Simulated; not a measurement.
# How long does r²SCAN take for ZrCo3B2?

The system is a crystal of composition ZrCo3B2. A relaxation of cell and atoms at the r²SCAN level (6 atoms, 12×12×12 k mesh) needed 15 min, on 1 thread of an Arm Neoverse V1.

Starting cell: 6 atoms, space group P6/mmm, edges of 4.863, 4.863 and 3.043 Å, angles of 90°, 90° and 120°, 10.39 Å³ per atom. Relaxations of cell and atoms, computed with an electronic-structure code. Each run used 1 thread of an Arm Neoverse V1.

| Method | Basis | k mesh | Relaxed volume (Å³/atom) | Gap (eV) | Wall time | Notes |
| --- | --- | --- | --- | --- | --- | --- |
| PBEsol | PAW, 420 eV | 6×6×6 | 10.02 | none | 27 s | no spin polarisation |
| r²SCAN | PAW, 500 eV | 12×12×12 | 10.15 | none | 15 min | spin-polarised; also populations and fields on a grid |

No ratio is drawn from the two times, since the runs differ in settings.

The r²SCAN run was launched with `dft run input.yaml --threads 1 --pin off --max-ram 2560MiB --backend cpu --events-out ev --progress --plain --runs-dir out`.

Each time is the wall time of a single run on a shared host, where other jobs can slow it. The program was a development build of December 2026, and later builds may differ in speed. With spin, its times can include a search for a lower state. Some runs may not have reached the lowest state. The results hold for the settings shown, and need not be converged.
